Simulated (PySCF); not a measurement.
# What PBE and PBE0 cost for ZnN2

ZnN2 has 3 atoms, and is taken here with a charge of +2 and with spin multiplicity 1. A run at the PBE0-D3(BJ)/def2-QZVPPD level (226 basis functions) finished in 3.4 s in PySCF, on 1 thread of an Intel Xeon 6975P-C (Granite Rapids). Every run below took under ten seconds.

Neighbour distances: Zn–N 1.98 Å, N–N 1.10 Å. Single points, computed with PySCF 2.14.0 (with in-house routines). Settings: density fitting. Each run used 1 thread of an Intel Xeon 6975P-C (Granite Rapids).

| Method | Basis | Energy (hartree) | HOMO–LUMO gap (eV) | Wall time |
| --- | --- | --- | --- | --- |
| BLYP-D3(BJ) | def2-TZVP (110 functions) | −1888.13693 | 3.59 | 2.6 s |
| PBE-D3(BJ) | def2-TZVP (110 functions) | −1887.67226 | 3.82 | 2.6 s |
| M06-L | def2-TZVP (110 functions) | −1888.00456 | 5.22 | 3.5 s |
| HF | def2-TZVP (110 functions) | −1885.97919 | 14.91 | 0.44 s |
| B97-2 | def2-TZVP (110 functions) | −1888.47956 | 6.56 | 1.1 s |
| BHandHLYP | def2-TZVP (110 functions) | −1887.97608 | 9.57 | 1.1 s |
| PBE0-D3(BJ) | def2-TZVP (110 functions) | −1887.69542 | 6.82 | 1.1 s |
| PBE0-D3(BJ) | def2-QZVPPD (226 functions) | −1887.74485 | 6.84 | 3.4 s |

No ratio to PBE-D3(BJ)/def2-TZVP is drawn for the higher levels, because of different settings or a very short run.

Each time is the wall time of a single run on a shared host, where other jobs can slow it. The results hold for the settings shown, and need not be converged.
